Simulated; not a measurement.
# Timings for GeSiH4F: PBE and PBE0

GeSiH4F has 7 atoms, and is taken here with a charge of +1 and with spin multiplicity 1. A geometry optimisation at the PBE0-D4/def2-TZVP level (140 basis functions) took 1.7 min, on 2 threads of an Arm Neoverse N1. Every run below took under five minutes.

Neighbour distances at the start include: Ge–Si 2.35 Å, Si–F 2.07 Å, Ge–H 1.55 Å, Si–H 1.52 Å. Geometry optimisation, run with an electronic-structure code. Settings: def2-TZVP (140 functions). PBE0-D4 took 1.7 min on 2 threads of an Arm Neoverse N1. Result: energy −2467.97535 hartree.

Neighbour distances at the start include: Ge–Si 2.42 Å, Si–F 1.55 Å, Ge–H 1.52 to 1.53 Å, Si–H 1.48 Å. Geometry optimisation, computed with an electronic-structure code. Settings: def2-SVP (84 functions). PBE-D4 took 30 s on 2 threads of an Arm Neoverse N1. Result: energy −2467.40598 hartree.

The PBE0-D4/def2-TZVP run was launched with `dft run in.yaml --threads 2 --pin off --events-out ev --progress --plain --max-ram 4352MiB`.

Each time is the wall time of a single run on a shared host, where other jobs can slow it. The program was a development build of December 2026, and later builds may differ in speed. Unless noted, its times include a search for a lower state from other starts. The results hold for the settings shown, and need not be converged.
